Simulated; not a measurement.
# The cost of calculations on C2H3GeN

C2H3GeN (SMILES C=N[C]#[GeH]) has 7 atoms, and is taken here as neutral and with spin multiplicity 1. A run at the r²SCAN-D4/def2-SVP level (89 basis functions) took 1.1 s, on 2 threads of an Arm Neoverse V2. Every run below took under ten seconds.

Neighbour distances: Ge–C 1.87 Å, C–N 1.19 to 1.27 Å, Ge–H 1.61 Å, C–H 1.08 Å. Single points, computed with an electronic-structure code. Each run used 2 threads of an Arm Neoverse V2.
- r²SCAN-D4 (def2-SVP, 89 functions; no search from other starts): 1.1 s; energy −2209.23783 hartree
- HF (STO-3G, 36 functions): 0.12 s; energy −2181.87791 hartree

No ratio is drawn from the two times, since the runs differ in settings.

The r²SCAN-D4/def2-SVP run was launched with `dft run input.yaml --threads 2 --pin off --max-ram 4350MiB --events-out events.jsonl --progress --plain --runs-dir runs`.

Each time is the wall time of a single run on a shared host, where other jobs can slow it. The program was a development build of December 2026, and later builds may differ in speed. Unless noted, its times include a search for a lower state from other starts. Results belong to these settings; their convergence is not shown here.
